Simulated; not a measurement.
# What LDA and CCSD(T) cost for C4H7NO

C4H7NO (SMILES C=C1OC1CN) has 13 atoms, and is taken here as neutral and with spin multiplicity 1. A run at the CCSD(T)/def2-TZVPP level (284 basis functions) took 5.5 min, on 4 threads of an Arm Neoverse V2. Every run below took under ten minutes.

Neighbour distances include: C–O 1.35 to 1.48 Å, C–N 1.45 Å, C–C 1.31 to 1.50 Å, N–H 1.01 Å. Single points, computed with an electronic-structure code. Each one ran with 4 threads of an Arm Neoverse V2.

| Method | Basis | Energy (hartree) | Correlation energy (hartree) | HOMO–LUMO gap (eV) | Dipole (D) | Wall time | Notes |
| --- | --- | --- | --- | --- | --- | --- | --- |
| LDA | def2-TZVPP (284 functions) | −284.21743 | – | 5.29 | – | 1.3 s |  |
| revPBE-D4 | def2-TZVPP (284 functions) | −286.59991 | – | 5.45 | – | 2.1 s |  |
| B97M-V | def2-TZVPP (284 functions) | −286.62422 | – | 6.03 | – | 9.0 s |  |
| r²SCAN-D4 | def2-TZVPP (284 functions) | −286.49051 | – | 5.94 | 1.49 | 5.0 s | also forces |
| HSE06-D4 | def2-TZVPP (284 functions) | −286.30961 | – | 6.91 | – | 3.3 s |  |
| LC-ωPBE | def2-TZVPP (284 functions) | −286.46720 | – | 12.68 | – | 2.7 s |  |
| PBE0-D4 | def2-TZVPP (284 functions) | −286.32544 | – | 7.70 | – | 2.9 s |  |
| B2PLYP | def2-TZVPP (284 functions) | −286.41346 | – | – | – | 6.5 s | 6 frozen orbitals |
| MP2 | def2-QZVPP (552 functions) | −286.07327 | −1.17311 | – | – | 33 s | 6 frozen orbitals |
| RPA@PBE | def2-TZVPP (284 functions) | −286.57455 | −1.75028 | – | – | 7.5 s | 6 frozen orbitals |
| CCSD(T) | def2-TZVPP (284 functions) | −286.06844 | −1.18131 | – | – | 5.5 min | 6 frozen orbitals |

At the same numerical settings on the same kind of machine, B2PLYP/def2-TZVPP took about 5.0 times as long as LDA/def2-TZVPP, RPA@PBE/def2-TZVPP about 5.8 times and CCSD(T)/def2-TZVPP about 260 times. No ratio to LDA/def2-TZVPP is drawn for r²SCAN-D4/def2-TZVPP or MP2/def2-QZVPP, since the runs differ in settings.

The CCSD(T)/def2-TZVPP run was launched with `dft run in.yaml --threads 4 --pin off --events-out ev --progress --plain --max-ram 10444MiB`.

Times are wall-clock times, each measured once on a host shared with other jobs, which makes it rough. The program was a development build of December 2026, and later builds may differ in speed. Unless noted, its times include a search for a lower state from other starts. Results belong to these settings; their convergence is not shown here.
